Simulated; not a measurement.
# How long does CCSD(T) take for C2FOS?

C2FOS (SMILES O=C=[C]SF) has 5 atoms, and is taken here as neutral and with spin multiplicity 2. A run at the CCSD(T)/def2-SVP level (74 basis functions) took 14 s, on 1 thread of an Arm Neoverse V2. Every run below took under a minute.

Neighbour distances: S–F 1.66 Å, C–S 1.58 Å, C–O 1.17 Å, C–C 1.29 Å. Single points, computed with an electronic-structure code. Settings: unrestricted. Hardware for each run: 1 thread of an Arm Neoverse V2.

| Method | Basis | Energy (hartree) | Correlation energy (hartree) | Wall time | Notes |
| --- | --- | --- | --- | --- | --- |
| MP2 | def2-TZVPP (166 functions) | −648.51168 | −0.92977 | 7.5 s | 9 frozen orbitals |
| CCSD(T) | def2-SVP (74 functions) | −647.89741 | −0.77507 | 14 s | 9 frozen orbitals |

No ratio is drawn from the two times, since the runs differ in settings.

Another geometry was used too. Neighbour distances: S–F 1.71 Å, C–S 1.60 Å, C–O 1.17 Å, C–C 1.26 Å. Single point, run with an electronic-structure code. Settings: def2-SVP (74 functions); unrestricted; no search from other starts. r²SCAN-D4 took 2.9 s on 1 thread of an Arm Neoverse V2. Result: energy −648.90818 hartree.

The CCSD(T)/def2-SVP run was launched with `dft run input.yaml --threads 1 --pin off --max-ram 2610MiB --events-out events.jsonl --progress --plain --runs-dir runs`.

Times are wall-clock times, each measured once on a shared host, where other jobs can slow it. The program was a development build of December 2026, and later builds may differ in speed. Unless noted, its times include a search for a lower state from other starts. Results belong to these settings; their convergence is not shown here.
